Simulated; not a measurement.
# MgGeNH2Br: results and run times by method

MgGeNH2Br has 6 atoms, and is taken here as neutral and with spin multiplicity 1. A run at the r²SCAN-D4/def2-SVP level (106 basis functions) finished in 1.6 s, on 2 threads of an Arm Neoverse V2.

Neighbour distances: Mg–Br 2.36 Å, Ge–N 1.63 Å, Mg–N 1.89 Å. No bond of normal length joins MgGeNBr, H and H, which come within 0.82 Å. Single points, run with an electronic-structure code. Each run used 2 threads of an Arm Neoverse V2.
- r²SCAN-D4 (def2-SVP, 106 functions; no search from other starts): 1.6 s; energy −4906.49293 hartree
- HF (STO-3G, 52 functions): 0.24 s; energy −4848.48089 hartree

No cost ratio is given, since the runs differ in settings.

The r²SCAN-D4/def2-SVP run was launched with `dft run input.yaml --threads 2 --pin off --max-ram 4350MiB --events-out events.jsonl --progress --plain --runs-dir runs`.

Times are wall-clock times, each measured once on a host shared with other jobs, which makes it rough. The program was a development build of December 2026, and later builds may differ in speed. Unless noted, its times include a search for a lower state from other starts. Results belong to these settings; their convergence is not shown here.
